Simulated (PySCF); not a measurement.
# C5H7FO: results and run times by method

C5H7FO (SMILES C=COC=CCF) has 14 atoms, and is taken here as neutral and with spin multiplicity 1. An NMR calculation at the PBE0/pcSseg-1 level (154 basis functions) needed 15 s in PySCF, on 1 thread of an Arm Neoverse V2. Every run below took under a minute.

Neighbour distances: C–F 1.37 Å, C–O 1.35 to 1.36 Å, C–C 1.32 to 1.49 Å, C–H 1.07 to 1.10 Å. NMR calculations, run with PySCF 2.14.0 (with in-house routines). Settings: density fitting. Hardware for each run: 1 thread of an Arm Neoverse V2.
- KT3 (6-311G**, 168 functions): 22 s; mean C shielding 82.1 ppm, mean H shielding 26.83 ppm, HOMO–LUMO gap 4.67 eV
- PBE0 (pcSseg-1, 154 functions; also field gradients): 15 s; mean C shielding 67.0 ppm, mean H shielding 26.22 ppm, HOMO–LUMO gap 6.69 eV

No ratio is drawn from the two times, since the runs differ in settings.

Times are wall-clock times, each measured once on a host shared with other jobs, which makes it rough. The results hold for the settings shown, and need not be converged.
